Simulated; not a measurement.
# How long does CCSD(T) take for HfSiH4O4I4?

HfSiH4O4I4 has 14 atoms, and is taken here as neutral and with spin multiplicity 1. A run at the CCSD(T)/def2-SVP level (205 basis functions) took 9.0 s, on one NVIDIA H100 GPU and 4 threads of an AMD EPYC 7R13 (Zen 3). Every run below took under ten seconds.

Neighbour distances include: Hf–I 3.29 Å, Hf–Si 3.52 Å, Hf–O 1.90 to 2.16 Å, Si–I 2.41 to 2.54 Å. The geometry comes from a search for a transition state. Single points, run with an electronic-structure code. Settings: core potential. Hardware for each run: one NVIDIA H100 GPU and 4 threads of an AMD EPYC 7R13 (Zen 3).

| Method | Basis | Energy (hartree) | Dipole (D) | Wall time | Notes |
| --- | --- | --- | --- | --- | --- |
| LDA | def2-TZVPP | −1827.19961 | 7.10 | 4.2 s | also forces |
| PBE-D4 | def2-TZVPP | −1831.78194 | 7.11 | 3.7 s | also forces |
| B97M-V | def2-TZVPP | −1832.01962 | 7.33 | 5.6 s | also forces |
| r²SCAN-D4 | def2-TZVPP | −1832.57838 | 7.31 | 3.7 s | also forces |
| B3LYP-D4 | def2-TZVPP | −1832.69221 | 7.37 | 6.0 s | also forces |
| PBE0-D4 | def2-TZVPP | −1831.86691 | 7.36 | 5.6 s | also forces |
| ωB97M-V | def2-TZVPP | −1832.00351 | 7.59 | 9.3 s | also forces |
| B2PLYP | def2-TZVPP | −1831.16545 | – | 6.0 s |  |
| MP2 | def2-TZVPP | −1828.83669 | – | 4.1 s |  |
| CCSD(T) | def2-SVP (205 functions) | −1826.51089 | – | 9.0 s |  |

No ratio to PBE-D4/def2-TZVPP is drawn for the higher levels, because of different settings or a GPU on a shared host.

Times are wall-clock times, each measured once on a host shared with other jobs, which makes it rough. Other jobs may have used the GPU too. The program was a development build of December 2026, and later builds may differ in speed. Unless noted, its times include a search for a lower state from other starts. Results belong to these settings; their convergence is not shown here.
